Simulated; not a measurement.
How long does r²SCAN take for Y26N27?

The system is a supercell of composition Y26N27 with a charge of −2 per cell. A run at the r²SCAN level (53 atoms, 2×2×2 k mesh) needed 2.3 min, on 4 threads of an Arm Neoverse V1. Every run below took under five minutes.

Starting cell: 53 atoms, edges of 10.388 Å, angles of 60°, 14.95 Å³ per atom. Relaxation of the atoms, computed with an electronic-structure code. Further output: populations and field gradients. Settings: plane waves to 420 eV with PAW; a 2×2×2 k mesh; spin-polarised. PBE took 2.9 min on 4 threads of an Arm Neoverse V1. Result: no gap, net moment 0.29 μB.

Cell: 53 atoms, edges of 10.388 Å, angles of 60°, 14.95 Å³ per atom. Its atoms' positions may differ from those above. Single point with forces, stress, populations and field gradients, computed with an electronic-structure code. Settings: plane waves to 500 eV with PAW; a 2×2×2 k mesh; spin-polarised. r²SCAN took 2.3 min on 4 threads of an Arm Neoverse V1. Result: no gap, largest force 0.076 eV/Å, net moment 1.00 μB.

The r²SCAN run was launched with:
    dft run input.yaml --threads 4 --pin off --max-ram 8192MiB --backend cpu --events-out ev --progress --plain --runs-dir out

Times are wall-clock times, each measured once on a shared host, where other jobs can slow it. The program was a development build of December 2026, and later builds may differ in speed. With spin, its times can include a search for a lower state. Some runs may not have reached the lowest state. Results belong to these settings; their convergence is not shown here.
